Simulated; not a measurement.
# CF2MgO at 2 levels of theory: results, times and hardware

CF2MgO (SMILES O=[C](F)[Mg][F]) has 5 atoms, and is taken here as neutral and with spin multiplicity 1. A run at the r²SCAN-D4/def2-SVP level (74 basis functions) finished in 4.8 s, on 1 thread of an AMD EPYC (Zen 3).

Neighbour distances: Mg–F 1.70 Å, Mg–C 2.05 Å, C–F 1.38 Å, C–O 1.17 Å. Single points, computed with an electronic-structure code. Each run used 1 thread of an AMD EPYC (Zen 3).
- r²SCAN-D4 (def2-SVP, 74 functions; no search from other starts): 4.8 s; energy −512.65578 hartree
- HF (STO-3G, 29 functions): 0.60 s; energy −504.43403 hartree

No cost ratio is given, since the runs differ in settings.

The r²SCAN-D4/def2-SVP run was launched with `dft run input.yaml --threads 1 --pin off --max-ram 2610MiB --events-out events.jsonl --progress --plain --runs-dir runs`.

Each time is the wall time of a single run on a host shared with other jobs, which makes it rough. The program was a development build of December 2026, and later builds may differ in speed. Unless noted, its times include a search for a lower state from other starts. The results hold for the settings shown, and need not be converged.
